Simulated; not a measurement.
# What PBE and CCSD(T) cost for C3H2B

C3H2B has 6 atoms, and is taken here as neutral and with spin multiplicity 2. A run at the CCSD(T)/def2-TZVPP level (152 basis functions) took 71 s, on 2 threads of an Arm Neoverse V2. Every run below took under five minutes.

Neighbour distances: C–C 1.27 to 1.31 Å, B–C 1.46 Å, B–H 1.19 Å. Single points, computed with an electronic-structure code. Settings: def2-TZVPP (152 functions); unrestricted. Each run used 2 threads of an Arm Neoverse V2.

| Method | Energy (hartree) | Correlation energy (hartree) | Wall time | Notes |
| --- | --- | --- | --- | --- |
| PBE-D4 | −140.00822 | – | 3.2 s |  |
| r²SCAN-D4 | −140.11142 | – | 7.0 s |  |
| B3LYP-D4 | −140.21709 | – | 4.0 s |  |
| PBE0-D4 | −140.01282 | – | 4.2 s |  |
| ωB97M-V | −140.13805 | – | 14 s |  |
| CCSD(T) | −139.86075 | −0.55173 | 71 s | 4 frozen orbitals |

No ratio to PBE-D4 is drawn for the higher levels, because of different settings or searches for a lower state.

The CCSD(T) run was launched with `dft run in.yaml --threads 2 --pin off --events-out ev --progress --plain --max-ram 4352MiB`.

Times are wall-clock times, each measured once on a shared host, where other jobs can slow it. The program was a development build of December 2026, and later builds may differ in speed. Unless noted, its times include a search for a lower state from other starts. The results hold for the settings shown, and need not be converged.
